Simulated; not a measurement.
# The cost of calculations on C3H7Cu

C3H7Cu has 11 atoms, and is taken here as neutral and with spin multiplicity 3, which need not be its ground state. A run at the PBE0-D4/def2-TZVP level (180 basis functions) finished in 7.0 s, on 4 threads of an Arm Neoverse V1.

Neighbour distances: Cu–C 1.92 to 2.09 Å, C–C 1.38 Å, C–H 1.10 to 1.11 Å. Single points, computed with an electronic-structure code. Settings: def2-TZVP (180 functions); unrestricted; no search from other starts. Each one ran with 4 threads of an Arm Neoverse V1.

| Method | Energy (hartree) | Wall time | Notes |
| --- | --- | --- | --- |
| PBE-D4 | −1758.56615 | 3.6 s | started from an earlier run |
| r²SCAN-D4 | −1758.88855 | 10 s | started from an earlier run |
| PBE0-D4 | −1758.57654 | 7.0 s |  |

No ratio to PBE-D4 is drawn for r²SCAN-D4 or PBE0-D4, because of different settings or a start from an earlier run.

The PBE0-D4 run was launched with `dft run in.yaml --threads 4 --pin off --events-out ev --progress --plain --max-ram 3916MiB`.

Each time is the wall time of a single run on a shared host, where other jobs can slow it. The program was a development build of December 2026, and later builds may differ in speed. The results hold for the settings shown, and need not be converged.
